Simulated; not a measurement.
# TiSiNH5Cl4: results and run times by method

TiSiNH5Cl4 has 12 atoms, and is taken here as neutral and with spin multiplicity 1. A run at the CCSD(T)/def2-TZVPP level needed 22 s, on one NVIDIA H100 GPU and 2 threads of an AMD EPYC 7R13 (Zen 3).

Neighbour distances include: Ti–Cl 2.18 to 2.21 Å, Ti–N 2.29 Å, Si–N 1.81 Å, Si–H 1.48 to 1.49 Å. Single points, computed with an electronic-structure code. Settings: def2-TZVPP. Each one ran with one NVIDIA H100 GPU and 2 threads of an AMD EPYC 7R13 (Zen 3).

| Method | Energy (hartree) | Dipole (D) | Wall time | Notes |
| --- | --- | --- | --- | --- |
| LDA | −3028.33013 | 4.27 | 2.6 s | also forces |
| PBE-D4 | −3036.75658 | 4.25 | 3.2 s | also forces |
| B97M-V | −3037.16315 | 4.27 | 5.5 s | also forces |
| r²SCAN-D4 | −3037.73716 | 4.42 | 3.2 s | also forces |
| B3LYP-D4 | −3038.04850 | 4.46 | 3.7 s | also forces |
| PBE0-D4 | −3036.93596 | 4.52 | 2.9 s | also forces |
| ωB97M-V | −3037.71399 | 4.53 | 6.9 s | also forces |
| PBE-QIDH | −3036.38901 | – | 3.3 s |  |
| MP2 | −3034.63723 | – | 2.2 s |  |
| CCSD(T) | −3034.79068 | – | 22 s |  |

No ratio to PBE-D4 is drawn for the higher levels, because of different settings or a GPU on a shared host.

Each time is the wall time of a single run on a shared host, where other jobs can slow it. Other jobs may have used the GPU too. The times of the program are those of a development build of December 2026. Unless noted, its times include a search for a lower state from other starts. Results belong to these settings; their convergence is not shown here.
